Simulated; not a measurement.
# Timings for Lu3AlAs4: PBE and r²SCAN

The system is a crystal of composition Lu3AlAs4. A run at the r²SCAN level (8 atoms, 6×6×8 k mesh) finished in 3.1 min, on 1 thread of an Arm Neoverse V1. Every run below took under ten minutes.

Cell: 8 atoms, space group Cmmm, edges of 6.921, 6.921 and 3.953 Å, angles of 90°, 90° and 110.2°, 22.21 Å³ per atom. Single points with forces and stress, run with an electronic-structure code. Settings: a 6×6×8 k mesh; no spin polarisation. Each run used 1 thread of an Arm Neoverse V1.

| Method | Basis | Gap (eV) | Pressure (GPa) | Largest force (eV/Å) | Wall time | Notes |
| --- | --- | --- | --- | --- | --- | --- |
| PBE | PAW, 420 eV | none | 0.0 | 0.009 | 6.4 min | also bands on a path, DOS, Bader charges, populations and fields on a grid |
| r²SCAN | PAW, 500 eV | none | −1.3 | 0.055 | 3.1 min |  |

No ratio is drawn from the two times, since the runs differ in settings.

The r²SCAN run was launched with `dft run input.yaml --threads 1 --pin off --max-ram 2560MiB --backend cpu --events-out ev --progress --plain --runs-dir out`.

Each time is the wall time of a single run on a host shared with other jobs, which makes it rough. The program was a development build of December 2026, and later builds may differ in speed. The results hold for the settings shown, and need not be converged.
